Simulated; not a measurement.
# InSiNH4TeF2: results and run times by method

InSiNH4TeF2 has 10 atoms, and is taken here as neutral and with spin multiplicity 3, which need not be its ground state. A run at the PBE-QIDH/ANO-RCC-VTZP level (316 basis functions) finished in 24 s, on one NVIDIA H100 GPU and 2 threads of an AMD EPYC 7R13 (Zen 3). Every run below took under a minute.

Neighbour distances include: In–Te 2.83 Å, Si–Te 2.41 Å, In–N 2.39 Å, Si–F 1.59 Å. Single points with forces, computed with an electronic-structure code. Settings: unrestricted.

| Method | Basis | Energy (hartree) | Dipole (D) | Wall time | Hardware | Notes |
| --- | --- | --- | --- | --- | --- | --- |
| LDA | STO-3G (82 functions) | −12758.83667 | 4.75 | 4.8 s | 2 threads, AMD EPYC 7R13 (Zen 3) |  |
| PBE-QIDH | ANO-RCC-VTZP (316 functions) | −13219.72207 | – | 24 s | 1 × NVIDIA H100 + 2 threads, AMD EPYC 7R13 (Zen 3) | 44 frozen orbitals |

No cost ratio is given, since the runs differ in hardware and settings.

The PBE-QIDH/ANO-RCC-VTZP run was launched with `dft run in.yaml --threads 2 --pin off --events-out ev --progress --plain --max-ram 20480MiB --backend cuda --devices 0, --max-vram 18GiB`.

Times are wall-clock times, each measured once on a host shared with other jobs, which makes it rough. Other jobs may have used the GPU too. The program was a development build of December 2026, and later builds may differ in speed. Unless noted, its times include a search for a lower state from other starts. Results belong to these settings; their convergence is not shown here.
